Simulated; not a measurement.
# The cost of calculations on C12H10N2Ti

C12H10N2Ti has 25 atoms, and is taken here as neutral and with spin multiplicity 1. A run at the CCSD(T)/def2-SVP level (277 basis functions) finished in 21 s, on one NVIDIA H100 GPU and 2 threads of an AMD EPYC 7R13 (Zen 3), building on an earlier run. Every run below took under a minute.

Neighbour distances: Ti–C 2.10 to 2.39 Å, C–N 1.18 Å, C–C 1.42 to 1.43 Å, C–H 1.09 to 1.10 Å. Single points, run with an electronic-structure code. Settings: no search from other starts. Each one ran with one NVIDIA H100 GPU and 2 threads of an AMD EPYC 7R13 (Zen 3).

| Method | Basis | Energy (hartree) | Correlation energy (hartree) | HOMO–LUMO gap (eV) | Dipole (D) | Wall time | Notes |
| --- | --- | --- | --- | --- | --- | --- | --- |
| BLYP-D4 | def2-TZVP (539 functions) | −1422.38924 | – | 2.27 | – | 6.0 s | density fitting; started from an earlier run |
| revPBE-D4 | def2-TZVP (539 functions) | −1422.35762 | – | 2.32 | – | 6.0 s | density fitting; started from an earlier run |
| r²SCAN-D4 | def2-TZVP (539 functions) | −1422.17896 | – | 2.56 | – | 6.5 s | density fitting; started from an earlier run |
| HF | 6-31G (173 functions) | −1417.23299 | – | 10.45 | – | 4.5 s |  |
| B3LYP-D4 | 6-31G (173 functions) | −1422.13678 | – | 3.98 | – | 4.3 s |  |
| PBE0-D4 | def2-TZVP (539 functions) | −1421.64988 | – | 4.29 | – | 8.0 s | density fitting; started from an earlier run |
| ωB97M-V | def2-TZVP (539 functions) | −1422.25677 | – | 8.46 | 8.29 | 17 s | density fitting; started from an earlier run; also forces |
| MP2 | def2-TZVP (539 functions) | −1420.47202 | −2.73225 | – | – | 12 s | 19 frozen orbitals; started from an earlier run |
| RPA@PBE | def2-TZVP (539 functions) | −1421.70617 | −4.14396 | – | – | 14 s | 19 frozen orbitals; started from an earlier run |
| CCSD(T) | def2-SVP (277 functions) | −1419.42446 | −2.42895 | – | – | 21 s | 19 frozen orbitals; started from an earlier run |

No ratio to BLYP-D4/def2-TZVP is drawn for the higher levels, because of different settings or a start from an earlier run.

The CCSD(T)/def2-SVP run was launched with `dft run in.yaml --threads 2 --pin off --events-out ev --progress --plain --max-ram 32768MiB --backend cuda --devices 0, --max-vram 18GiB`.

Times are wall-clock times, each measured once on a shared host, where other jobs can slow it. Other jobs may have used the GPU too. The program was a development build of December 2026, and later builds may differ in speed. The results hold for the settings shown, and need not be converged.
